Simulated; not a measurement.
# Timings for C2H2Al2: r²SCAN, CCSD(T) and more

C2H2Al2 (SMILES [Al][C]#[C][AlH2]) has 6 atoms, and is taken here as neutral and with spin multiplicity 1. A run at the CCSD(T)/def2-TZVP level (148 basis functions) needed 21 s, on 1 thread of an Arm Neoverse V1.

Neighbour distances: Al–C 1.91 to 1.98 Å, C–C 1.23 Å, Al–H 1.58 Å. Single points, computed with an electronic-structure code. Each one ran with 1 thread of an Arm Neoverse V1.

| Method | Basis | Energy (hartree) | Correlation energy (hartree) | HOMO–LUMO gap (eV) | Dipole (D) | Wall time | Notes |
| --- | --- | --- | --- | --- | --- | --- | --- |
| PBE0 | def2-TZVPD (178 functions) | −561.89845 | – | 4.05 | 0.14 | 7.8 s | also forces |
| CCSD(T) | def2-TZVP (148 functions) | −561.18287 | −0.46816 | – | – | 21 s | 12 frozen orbitals |

No ratio is drawn from the two times, since the runs differ in settings.

Another geometry was used too. Neighbour distances: Al–C 1.94 to 1.98 Å, C–C 1.24 Å, Al–H 1.56 Å. Single point, run with an electronic-structure code. Settings: def2-SVP (74 functions); no search from other starts. r²SCAN-D4 took 2.0 s on 1 thread of an Arm Neoverse V1. Result: energy −561.86419 hartree.

The CCSD(T)/def2-TZVP run was launched with `dft run input.yaml --threads 1 --pin off --max-ram 2610MiB --events-out events.jsonl --progress --plain --runs-dir runs`.

Times are wall-clock times, each measured once on a shared host, where other jobs can slow it. The program was a development build of December 2026, and later builds may differ in speed. Unless noted, its times include a search for a lower state from other starts. Results belong to these settings; their convergence is not shown here.
